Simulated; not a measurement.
# How long does HSE06 take for Ga97N95?

The system is a supercell of composition Ga97N95. A run at the HSE06 level (192 atoms, 1×1×1 shifted k mesh) needed 5.3 min, on one NVIDIA GB300 GPU and 8 threads of an Arm Neoverse V2. Every run below took under ten minutes.

Cell: 192 atoms, edges of 12.731, 16.538 and 10.371 Å, angles of 90°, 11.37 Å³ per atom. Single point with forces, populations and analysis of states, run with an electronic-structure code. Settings: plane waves to 420 eV with PAW; a 1×1×1 shifted k mesh; no spin polarisation; symmetry off. HSE06 took 5.3 min on one NVIDIA GB300 GPU and 8 threads of an Arm Neoverse V2. Result: gap 1.10 eV, largest force 0.231 eV/Å.

Another structure of this composition, at the start: 192 atoms, edges of 12.874, 12.874 and 15.731 Å, angles of 90°, 90° and 120°, 11.76 Å³ per atom. Relaxation of the atoms, run with an electronic-structure code. Settings: plane waves to 420 eV with PAW (an earlier set); a 1×1×1 k mesh; spin-polarised; total moment held. PBE took 30 s on one NVIDIA H100 GPU and 4 threads of an AMD EPYC 7R13 (Zen 3). Result: gap 0.34 eV, net moment 2.00 μB.

The HSE06 run was launched with `dft run in.yaml --threads 8 --pin off --max-ram 118750MiB --runs-dir r --events-out ev --progress --plain --backend cuda --devices 0,`.

Times are wall-clock times, each measured once on a shared host, where other jobs can slow it. Other jobs may have used the GPU too. The program was a development build of December 2026, and later builds may differ in speed. With spin, its times can include a search for a lower state. Gaps lie between the cell's highest filled and lowest empty level on the k mesh. The results hold for the settings shown, and need not be converged.
